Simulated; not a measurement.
# C2H2LiN: results and run times by method

C2H2LiN has 6 atoms, and is taken here as neutral and with spin multiplicity 1. A run at the CCSD(T)/def2-TZVPP level (140 basis functions) needed 17 s, on 2 threads of an Intel Xeon at 2.5 GHz (Skylake/Cascade Lake).

Neighbour distances include: C–N 1.18 Å, C–C 1.38 Å, Li–N 2.03 Å, Li–C 1.91 to 2.19 Å. Single points, computed with an electronic-structure code. Each one ran with 2 threads of an Intel Xeon at 2.5 GHz (Skylake/Cascade Lake).

| Method | Basis | Energy (hartree) | Correlation energy (hartree) | HOMO–LUMO gap (eV) | Dipole (D) | Wall time | Notes |
| --- | --- | --- | --- | --- | --- | --- | --- |
| PBE0 | def2-TZVPD (146 functions) | −139.54937 | – | 4.78 | 4.63 | 3.9 s | also forces |
| CCSD(T) | def2-TZVPP (140 functions) | −139.43439 | −0.59567 | – | – | 17 s | 3 frozen orbitals |

No ratio is drawn from the two times, since the runs differ in settings.

The CCSD(T)/def2-TZVPP run was launched with `dft run input.yaml --threads 2 --pin off --max-ram 4350MiB --events-out events.jsonl --progress --plain --runs-dir runs`.

Each time is the wall time of a single run on a shared host, where other jobs can slow it. The times of the program are those of a development build of December 2026. Unless noted, its times include a search for a lower state from other starts. Results belong to these settings; their convergence is not shown here.
